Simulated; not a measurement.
# Timings for Y4Sc2O9: PBE, HSE06 and more

The system is a crystal of composition Y4Sc2O9. A run at the HSE06 level (15 atoms, 4×4×2 k mesh) took 2.9 min, on one NVIDIA H100 GPU and 2 threads of an AMD EPYC 7R13 (Zen 3). Every run below took under five minutes.

Cell: 15 atoms, space group Cm, edges of 7.100, 7.100 and 8.422 Å, angles of 100.3°, 100.3° and 27.6°, 12.88 Å³ per atom. Single points with forces, stress and bands on a path, computed with an electronic-structure code. Settings: no spin polarisation. Hardware for each run: one NVIDIA H100 GPU and 2 threads of an AMD EPYC 7R13 (Zen 3).
- PBE (plane waves to 420 eV with PAW; 8×8×4 mesh; also fields on a grid): 15 s; gap 3.81 eV, pressure 2.7 GPa, largest force 0.050 eV/Å
- r²SCAN (plane waves to 500 eV with PAW; 8×8×4 mesh): 83 s; gap 4.32 eV, pressure 0.0 GPa, largest force 0.003 eV/Å
- HSE06 (plane waves to 420 eV with PAW; 4×4×2 mesh): 2.9 min; gap 5.40 eV, pressure −1.1 GPa, largest force 0.092 eV/Å
- PBE0 (plane waves to 420 eV with PAW; 4×4×2 mesh): 2.3 min; gap 6.15 eV, pressure −1.1 GPa, largest force 0.089 eV/Å

No ratio to PBE is drawn for r²SCAN, HSE06 or PBE0, since the runs differ in settings.

Starting cell: 15 atoms, space group Cm, edges of 7.152, 7.152 and 8.463 Å, angles of 100.5°, 100.5° and 27.5°, 13.10 Å³ per atom. Relaxation of cell and atoms, run with an electronic-structure code. Further output: fields on a grid. Settings: plane waves to 500 eV with PAW; an 8×8×4 k mesh; no spin polarisation. r²SCAN took 60 s on one NVIDIA H100 GPU and 2 threads of an AMD EPYC 7R13 (Zen 3). Result: relaxed volume 12.88 Å³/atom, gap 4.32 eV.

Times are wall-clock times, each measured once on a host shared with other jobs, which makes it rough. Other jobs may have used the GPU too. The program was a development build of December 2026, and later builds may differ in speed. Gaps are read on the k mesh, which can miss the band edges. The results hold for the settings shown, and need not be converged.
